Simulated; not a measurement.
# What r²SCAN and CCSD(T) cost for C6H7ClFN

C6H7ClFN (SMILES CCn1cc(F)cc1Cl) has 16 atoms, and is taken here as neutral and with spin multiplicity 1. A run at the CCSD(T)/def2-SVP level (165 basis functions) took 83 s, on 4 threads of an Arm Neoverse V1. Every run below took under five minutes.

Neighbour distances include: C–Cl 1.71 Å, C–F 1.33 Å, C–N 1.36 to 1.45 Å, C–C 1.38 to 1.52 Å. Single points, run with an electronic-structure code. Each run used 4 threads of an Arm Neoverse V1.
- MP2 (def2-TZVPP, 388 functions; 13 frozen orbitals): 17 s; energy −846.41398 hartree, correlation energy −1.61851 hartree
- CCSD(T) (def2-SVP, 165 functions; 13 frozen orbitals): 83 s; energy −845.59220 hartree, correlation energy −1.39219 hartree

No cost ratio is given, since the runs differ in settings.

Another geometry was used too. Neighbour distances include: C–Cl 1.71 Å, C–F 1.34 Å, C–N 1.36 to 1.44 Å, C–C 1.37 to 1.53 Å. Single point, computed with an electronic-structure code. Settings: def2-SVP (165 functions); no search from other starts. r²SCAN-D4 took 2.6 s on 4 threads of an Arm Neoverse V1. Result: energy −846.95808 hartree.

The CCSD(T)/def2-SVP run was launched with `dft run input.yaml --threads 4 --pin off --max-ram 7830MiB --events-out events.jsonl --progress --plain --runs-dir runs`.

Times are wall-clock times, each measured once on a host shared with other jobs, which makes it rough. The times of the program are those of a development build of December 2026. Unless noted, its times include a search for a lower state from other starts. Results belong to these settings; their convergence is not shown here.
